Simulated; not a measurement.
# InBi3: results and run times by method

The system is a crystal of composition InBi3. A relaxation of cell and atoms at the r²SCAN level (4 atoms, 6×6×4 k mesh) needed 66 s, on 1 thread of an Arm Neoverse V2.

Starting cell: 4 atoms, space group P6/mmm, edges of 5.225, 5.225 and 5.514 Å, angles of 90°, 90° and 120°, 32.59 Å³ per atom. Relaxations of cell and atoms, run with an electronic-structure code. Settings: a 6×6×4 k mesh; no spin polarisation.
- PBE (plane waves to 420 eV with PAW): 18 s on 1 thread of an Intel Xeon 6975P-C (Granite Rapids); relaxed volume 40.84 Å³/atom, no gap
- r²SCAN (plane waves to 500 eV with PAW): 66 s on 1 thread of an Arm Neoverse V2; relaxed volume 39.67 Å³/atom, no gap

No cost ratio is given, since the runs differ in hardware and settings.

The r²SCAN run was launched with `dft run input.yaml --threads 1 --pin off --max-ram 3072MiB --backend cpu --events-out ev --progress --plain --runs-dir out`.

Times are wall-clock times, each measured once on a host shared with other jobs, which makes it rough. The times of the program are those of a development build of December 2026. Results belong to these settings; their convergence is not shown here.
